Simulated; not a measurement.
# Timings for SiNH4OBr: BLYP, CCSD(T) and more

SiNH4OBr (SMILES N[SiH](O)Br) has 8 atoms, and is taken here as neutral and with spin multiplicity 1. A run at the CCSD(T)/def2-TZVPP level (208 basis functions) finished in 40 s, on 4 threads of an Intel Xeon Platinum 8581C (Emerald Rapids).

Neighbour distances include: Si–Br 2.23 Å, Si–O 1.63 Å, Si–N 1.70 Å, Si–H 1.47 Å. Single points, run with an electronic-structure code. Each run used 4 threads of an Intel Xeon Platinum 8581C (Emerald Rapids).

| Method | Basis | Energy (hartree) | Correlation energy (hartree) | HOMO–LUMO gap (eV) | Dipole (D) | Wall time | Notes |
| --- | --- | --- | --- | --- | --- | --- | --- |
| BLYP-D4 | def2-TZVPP (208 functions) | −2996.24035 | – | 6.18 | – | 1.0 s |  |
| revPBE-D4 | def2-TZVPP (208 functions) | −2995.92676 | – | 6.34 | – | 0.95 s |  |
| B97M-V | def2-TZVPP (208 functions) | −2995.67043 | – | 6.98 | – | 3.0 s |  |
| r²SCAN-D4 | def2-TZVPP (208 functions) | −2996.13512 | – | 7.26 | 2.63 | 1.9 s | also forces |
| BHLYP-D4 | def2-TZVPP (208 functions) | −2996.17423 | – | 10.65 | – | 1.6 s |  |
| HSE06-D4 | def2-TZVPP (208 functions) | −2995.67268 | – | 7.88 | – | 1.6 s |  |
| PBE0-D4 | def2-TZVPP (208 functions) | −2995.68132 | – | 8.65 | – | 1.4 s |  |
| PBE-QIDH | def2-TZVPP (208 functions) | −2995.26996 | – | – | – | 2.5 s | 16 frozen orbitals |
| MP2 | def2-TZVP (171 functions) | −2994.02813 | −0.83642 | – | – | 10 s | 16 frozen orbitals; also forces |
| RPA@PBE | def2-TZVPP (208 functions) | −2994.47874 | −1.32246 | – | – | 2.2 s | 16 frozen orbitals |
| CCSD(T) | def2-TZVPP (208 functions) | −2994.11269 | −0.90394 | – | – | 40 s | 16 frozen orbitals |

At the same numerical settings on the same kind of machine, PBE-QIDH/def2-TZVPP took about 2.5 times as long as BLYP-D4/def2-TZVPP, RPA@PBE/def2-TZVPP about 2.2 times and CCSD(T)/def2-TZVPP about 40 times. No ratio to BLYP-D4/def2-TZVPP is drawn for r²SCAN-D4/def2-TZVPP or MP2/def2-TZVP, since the runs differ in settings.

The CCSD(T)/def2-TZVPP run was launched with `dft run in.yaml --threads 4 --pin off --events-out ev --progress --plain --max-ram 10444MiB`.

Times are wall-clock times, each measured once on a shared host, where other jobs can slow it. The program was a development build of December 2026, and later builds may differ in speed. Unless noted, its times include a search for a lower state from other starts. Results belong to these settings; their convergence is not shown here.
